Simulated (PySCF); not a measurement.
# What ωB97X-D and PBE0 cost for C6H7F3

C6H7F3 (SMILES C=CC(=C)CC(F)(F)F) has 16 atoms, and is taken here as neutral and with spin multiplicity 1. An NMR calculation at the PBE0/pcSseg-1 level (188 basis functions) finished in 79 s in PySCF, on 1 thread of an Intel Xeon at 2.5 GHz. Every run below took under five minutes.

Neighbour distances: C–F 1.34 Å, C–C 1.34 to 1.51 Å, C–H 1.09 to 1.10 Å. TDDFT calculation with polarisability, run with PySCF 2.14.0 (with in-house routines). Settings: def2-SVPD (245 functions); density fitting; continuum solvent, water. ωB97X-D (6 singlets) took 2.1 min on 1 thread of an Intel Xeon at 2.5 GHz. Result: lowest singlet excitation 5.62 eV, HOMO–LUMO gap 9.37 eV.

The geometry is the same as above. NMR calculation, run with PySCF 2.14.0 (with in-house routines). Settings: pcSseg-1 (188 functions); density fitting; continuum solvent, water. PBE0 took 79 s on 1 thread of an Intel Xeon at 2.5 GHz. Result: mean C shielding 64.6 ppm, mean H shielding 26.10 ppm, HOMO–LUMO gap 5.89 eV.

Each time is the wall time of a single run on a shared host, where other jobs can slow it. Results belong to these settings; their convergence is not shown here.
